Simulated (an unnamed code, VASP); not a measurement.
# How long does r²SCAN take for CsAsH4?

The system is a periodic cell of composition CsAsH4. A relaxation of cell and atoms at the r²SCAN+rVV10 level (6 atoms, 6×6×6 k mesh) finished in 43 min in VASP, with 1 MPI rank on an AMD EPYC (Zen 5).

Starting cell: 6 atoms, edges of 5.842 Å, angles of 100°, 114.9° and 113.9°, 25.07 Å³ per atom. Relaxation of cell and atoms, run with VASP 6.6.1. Settings: plane waves to 550 eV with PAW (As, Cs_sv, H); a 6×6×6 k mesh; no spin polarisation. r²SCAN+rVV10 took 43 min with 1 MPI rank on an AMD EPYC (Zen 5). Result: relaxed volume 25.16 Å³/atom, gap 1.14 eV.

The time of r²SCAN+rVV10 includes a first relaxation with PBE, which took 9.8 min.

Starting cell: 6 atoms, space group I222, edges of 5.604 Å, angles of 128.6°, 122.7° and 80.5°, 18.61 Å³ per atom. Relaxation of cell and atoms, run with the unnamed code. Settings: plane waves to 420 eV with PAW; a 6×6×6 k mesh; no spin polarisation. PBEsol result: relaxed volume 25.07 Å³/atom, gap 0.83 eV.

Each step of the r²SCAN+rVV10 run was launched with `mpirun -np 1 vasp_std > vasp.out`.

Each time is the wall time of a single run on a shared host, where other jobs can slow it. Gaps are read on the k mesh, which can miss the band edges. The results hold for the settings shown, and need not be converged.
